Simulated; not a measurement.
The cost of calculations on GdZr

The system is a crystal of composition GdZr. A run at the r²SCAN level (2 atoms, 11×11×6 k mesh) finished in 54 s, on 1 thread of an Arm Neoverse V2.

Cell: 2 atoms, space group P-6m2, edges of 3.394, 3.394 and 5.446 Å, angles of 90°, 90° and 120°, 27.16 Å³ per atom. Single points with forces, stress and populations, run with an electronic-structure code. Settings: spin-polarised.

Method  Basis        k mesh   Gap (eV)  Pressure (GPa)  Net moment (μB)  Wall time  Hardware                   Notes
PBE     PAW, 420 eV  18×18×8  none      0.0             7.41             3.8 min    1 thread, Arm Neoverse V1  also analysis of states
r²SCAN  PAW, 500 eV  11×11×6  none      0.4             7.54             54 s       1 thread, Arm Neoverse V2

No cost ratio is given, since the runs differ in hardware and settings.

The r²SCAN run was launched with:
    dft run input.yaml --threads 1 --pin off --max-ram 3072MiB --backend cpu --events-out ev --progress --plain --runs-dir out

Times are wall-clock times, each measured once on a shared host, where other jobs can slow it. The program was a development build of December 2026, and later builds may differ in speed. With spin, its times can include a search for a lower state. Results belong to these settings; their convergence is not shown here.
